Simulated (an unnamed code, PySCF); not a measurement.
# C5H9F: results and run times by method

C5H9F (SMILES C=CC(C)CF) has 15 atoms, and is taken here as neutral and with spin multiplicity 1. A run at the CCSD(T)/def2-SVP level (129 basis functions) took 37 s in the unnamed code, on 2 threads of an Arm Neoverse V1.

Neighbour distances: C–F 1.37 Å, C–C 1.33 to 1.53 Å, C–H 1.09 to 1.11 Å. Single points, computed with the unnamed code. Each run used 2 threads of an Arm Neoverse V1.

| Method | Basis | Energy (hartree) | Correlation energy (hartree) | Wall time | Notes |
| --- | --- | --- | --- | --- | --- |
| MP2 | def2-TZVPP (312 functions) | −295.20558 | −1.09470 | 13 s | 6 frozen orbitals |
| CCSD(T) | def2-SVP (129 functions) | −294.74338 | −0.97078 | 37 s | 6 frozen orbitals |

No ratio is drawn from the two times, since the runs differ in settings.

Another geometry was used too. Neighbour distances: C–F 1.37 Å, C–C 1.32 to 1.53 Å, C–H 1.08 to 1.10 Å. NMR calculation, run with PySCF 2.14.0 (with in-house routines). Settings: pcSseg-1 (147 functions); density fitting; PBE0. Result: mean C shielding 101.1 ppm, mean H shielding 28.19 ppm, HOMO–LUMO gap 7.86 eV.

Neighbour distances: C–F 1.37 Å, C–C 1.32 to 1.53 Å, C–H 1.08 to 1.10 Å. Single point, run with the unnamed code. Settings: def2-SVP (129 functions); no search from other starts. r²SCAN-D4 took 2.9 s on 2 threads of an Arm Neoverse V1. Result: energy −295.37301 hartree, HOMO–LUMO gap 6.12 eV.

The CCSD(T)/def2-SVP run was launched with `dft run input.yaml --threads 2 --pin off --max-ram 5220MiB --events-out events.jsonl --progress --plain --runs-dir runs`.

Each time is the wall time of a single run on a host shared with other jobs, which makes it rough. The unnamed code was a development build of December 2026, and later builds may differ in speed. Unless noted, its times include a search for a lower state from other starts. Results belong to these settings; their convergence is not shown here.
